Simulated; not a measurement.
# How long does r²SCAN take for PdGe3?

The system is a crystal of composition PdGe3. A run at the r²SCAN level (4 atoms, 12×12×12 k mesh) needed 44 s, on 1 thread of an Intel Xeon 6975P-C (Granite Rapids).

Starting cell: 4 atoms, space group R3m, edges of 4.783 Å, angles of 112.7°, 18.12 Å³ per atom. Relaxation of cell and atoms, computed with an electronic-structure code. Settings: plane waves to 420 eV with PAW; a 12×12×12 k mesh; no spin polarisation. PBE took 2.1 min on 1 thread of an Intel Xeon 6975P-C (Granite Rapids). Result: relaxed volume 18.20 Å³/atom, no gap.

Another cell: 4 atoms, space group R3m, edges of 4.780 Å, angles of 112.6°, 18.20 Å³ per atom. Single point with forces and stress, computed with an electronic-structure code. Settings: plane waves to 500 eV with PAW; a 12×12×12 k mesh; no spin polarisation. r²SCAN took 44 s on 1 thread of an Intel Xeon 6975P-C (Granite Rapids). Result: no gap, pressure −2.7 GPa, largest force 0.208 eV/Å.

The r²SCAN run was launched with `dft run input.yaml --threads 1 --pin off --max-ram 2560MiB --backend cpu --events-out ev --progress --plain --runs-dir out`.

Times are wall-clock times, each measured once on a shared host, where other jobs can slow it. The program was a development build of December 2026, and later builds may differ in speed. Results belong to these settings; their convergence is not shown here.
